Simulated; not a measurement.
C2H6S: results and run times by method

C2H6S (SMILES C=[SH]C) has 9 atoms, and is taken here as neutral and with spin multiplicity 1. A run at the CCSD(T)/def2-TZVP level (135 basis functions) needed 11 s, on 2 threads of an Arm Neoverse V2. Every run below took under a minute.

Neighbour distances: C–S 1.67 to 1.84 Å, S–H 1.44 Å, C–H 1.08 to 1.09 Å. Single points, run with an electronic-structure code. Each run used 2 threads of an Arm Neoverse V2.

Method     Basis                    Energy (hartree)  Wall time  Notes
r²SCAN-D4  def2-SVP (76 functions)  −477.64533        1.1 s      no search from other starts
HF         STO-3G (25 functions)    −471.27605        0.08 s

No cost ratio is given, since the runs differ in settings.

Another geometry was used too. Neighbour distances: C–S 1.63 to 1.80 Å, S–H 1.39 Å, C–H 1.08 to 1.09 Å. Single point, run with an electronic-structure code. Settings: def2-TZVP (135 functions). CCSD(T) (7 frozen orbitals) took 11 s on 2 threads of an Arm Neoverse V2. Result: energy −477.28876 hartree, correlation energy −0.59541 hartree.

The CCSD(T)/def2-TZVP run was launched with:
    dft run input.yaml --threads 2 --pin off --max-ram 4350MiB --events-out events.jsonl --progress --plain --runs-dir runs

Times are wall-clock times, each measured once on a host shared with other jobs, which makes it rough. The program was a development build of December 2026, and later builds may differ in speed. Unless noted, its times include a search for a lower state from other starts. Results belong to these settings; their convergence is not shown here.
